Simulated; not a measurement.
C3H7BBrF: results and run times by method

C3H7BBrF (SMILES CC(C)B(F)Br) has 13 atoms, and is taken here as neutral and with spin multiplicity 1. A run at the CCSD(T)/def2-SVP level (137 basis functions) finished in 1.8 min, on 2 threads of an AMD EPYC (Zen 3). Every run below took under five minutes.

Neighbour distances include: B–Br 1.94 Å, B–F 1.33 Å, C–C 1.54 Å, B–C 1.57 Å. Single points, run with an electronic-structure code. Hardware for each run: 2 threads of an AMD EPYC (Zen 3).

Method   Basis                       Energy (hartree)  Correlation energy (hartree)  Wall time  Notes
MP2      def2-TZVPP (301 functions)  −2815.57141       −1.14865                      40 s       14 frozen orbitals
CCSD(T)  def2-SVP (137 functions)    −2814.83549       −1.00513                      1.8 min    14 frozen orbitals

No ratio is drawn from the two times, since the runs differ in settings.

Another geometry was used too. Neighbour distances include: B–Br 1.88 Å, B–F 1.32 Å, C–C 1.54 Å, B–C 1.59 Å. Single point, computed with an electronic-structure code. Settings: def2-SVP (137 functions); no search from other starts. r²SCAN-D4 took 7.5 s on 2 threads of an AMD EPYC (Zen 3). Result: energy −2816.85395 hartree.

The CCSD(T)/def2-SVP run was launched with:
    dft run input.yaml --threads 2 --pin off --max-ram 4350MiB --events-out events.jsonl --progress --plain --runs-dir runs

Times are wall-clock times, each measured once on a host shared with other jobs, which makes it rough. The program was a development build of December 2026, and later builds may differ in speed. Unless noted, its times include a search for a lower state from other starts. The results hold for the settings shown, and need not be converged.
